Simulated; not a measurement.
# GaSiH2F2: results and run times by method

GaSiH2F2 has 6 atoms, and is taken here as neutral and with spin multiplicity 2. A run at the CCSD(T)/def2-SVP level (88 basis functions) took 31 s, on 1 thread of an Arm Neoverse V1.

Neighbour distances: Ga–Si 2.36 Å, Ga–F 1.76 Å, Si–H 1.49 Å. Single points, run with an electronic-structure code. Settings: def2-SVP (88 functions); unrestricted. Hardware for each run: 1 thread of an Arm Neoverse V1.

| Method | Energy (hartree) | Correlation energy (hartree) | Wall time | Notes |
| --- | --- | --- | --- | --- |
| PBE | −2414.15216 | – | 3.3 s |  |
| r²SCAN | −2414.67035 | – | 9.6 s |  |
| HF | −2411.78089 | – | 2.2 s |  |
| B3LYP | −2414.85108 | – | 5.7 s |  |
| ωB97M-V | −2414.60100 | – | 23 s |  |
| MP2 | −2412.44222 | −0.66133 | 2.6 s | 16 frozen orbitals |
| CCSD(T) | −2412.47038 | −0.68950 | 31 s | 16 frozen orbitals |

No ratio to PBE is drawn for the higher levels, because of different settings or searches for a lower state. MP2 gives 96 % of the correlation energy of CCSD(T).

The CCSD(T) run was launched with `dft run input.yaml --threads 1 --pin off --max-ram 3480MiB --events-out events.jsonl --progress --plain --runs-dir runs`.

Each time is the wall time of a single run on a host shared with other jobs, which makes it rough. The program was a development build of December 2026, and later builds may differ in speed. Unless noted, its times include a search for a lower state from other starts. The results hold for the settings shown, and need not be converged.
